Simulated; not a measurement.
# The cost of calculations on CH4AlNSi

CH4AlNSi has 8 atoms, and is taken here as neutral and with spin multiplicity 1. A run at the CCSD(T)/def2-TZVPP level (202 basis functions) needed 18 s, on 2 threads of an AMD EPYC 9R45 (Zen 5).

Neighbour distances include: Si–N 1.56 Å, Si–C 1.70 Å, Al–C 1.89 Å, Al–H 1.58 to 1.59 Å. Single points, run with an electronic-structure code. Settings: def2-TZVPP (202 functions). Hardware for each run: 2 threads of an AMD EPYC 9R45 (Zen 5).

| Method | Energy (hartree) | Correlation energy (hartree) | HOMO–LUMO gap (eV) | Wall time | Notes |
| --- | --- | --- | --- | --- | --- |
| PBE-D4 | −626.76157 | – | – | 1.0 s |  |
| r²SCAN-D4 | −627.05261 | – | – | 1.8 s |  |
| B3LYP-D4 | −627.21648 | – | – | 1.2 s |  |
| PBE0-D4 | −626.80975 | – | 5.34 | 1.4 s |  |
| ωB97M-V | −627.08296 | – | – | 3.6 s |  |
| CCSD(T) | −626.07927 | −0.61973 | – | 18 s | 12 frozen orbitals |

With matching settings and hardware, r²SCAN-D4 took about 1.8 times as long as PBE-D4, ωB97M-V about 3.6 times and CCSD(T) about 18 times.

The CCSD(T) run was launched with `dft run in.yaml --threads 2 --pin off --events-out ev --progress --plain --max-ram 4352MiB`.

Times are wall-clock times, each measured once on a host shared with other jobs, which makes it rough. The program was a development build of December 2026, and later builds may differ in speed. Unless noted, its times include a search for a lower state from other starts. Results belong to these settings; their convergence is not shown here.
